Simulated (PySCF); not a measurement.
# What PBE0 and B3LYP cost for Si4H8S4

Si4H8S4 has 16 atoms, and is taken here as neutral and with spin multiplicity 1. An NMR calculation at the B3LYP/pcSseg-1 level (232 basis functions) took 40 s in PySCF, on 1 thread of an Intel Xeon 6975P-C (Granite Rapids). Every run below took under a minute.

Neighbour distances: Si–S 2.14 to 2.15 Å, Si–H 1.49 Å. NMR calculations, run with PySCF 2.14.0 (with in-house routines). Settings: pcSseg-1 (232 functions); density fitting. Each run used 1 thread of an Intel Xeon 6975P-C (Granite Rapids).

| Method | Mean H shielding (ppm) | HOMO–LUMO gap (eV) | Wall time | Notes |
| --- | --- | --- | --- | --- |
| B3LYP | 25.94 | 6.28 | 40 s |  |
| PBE0 | 25.73 | 6.58 | 54 s | also field gradients and fields on a grid |

No cost ratio is given, since the runs differ in settings.

Times are wall-clock times, each measured once on a host shared with other jobs, which makes it rough. The results hold for the settings shown, and need not be converged.
